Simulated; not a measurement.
# How long does r²SCAN take for SnGe3?

The system is a crystal of composition SnGe3. A run at the r²SCAN level (8 atoms, 8×8×8 k mesh) needed 2.6 min, on 1 thread of an Arm Neoverse V1. Every run below took under ten minutes.

Cell: 8 atoms, space group I-42d, edges of 7.318 Å, angles of 131.6°, 131.6° and 70.8°, 26.80 Å³ per atom. Single points with forces and stress, run with an electronic-structure code. Settings: an 8×8×8 k mesh; no spin polarisation. Each run used 1 thread of an Arm Neoverse V1.

| Method | Basis | Gap (eV) | Pressure (GPa) | Wall time | Notes |
| --- | --- | --- | --- | --- | --- |
| PBE | PAW, 420 eV | none | 0.0 | 9.4 min | also bands on a path, DOS, Bader charges, populations and fields on a grid |
| r²SCAN | PAW, 500 eV | none | −2.4 | 2.6 min |  |

No ratio is drawn from the two times, since the runs differ in settings.

The r²SCAN run was launched with `dft run input.yaml --threads 1 --pin off --max-ram 2560MiB --backend cpu --events-out ev --progress --plain --runs-dir out`.

Times are wall-clock times, each measured once on a shared host, where other jobs can slow it. The program was a development build of December 2026, and later builds may differ in speed. Results belong to these settings; their convergence is not shown here.
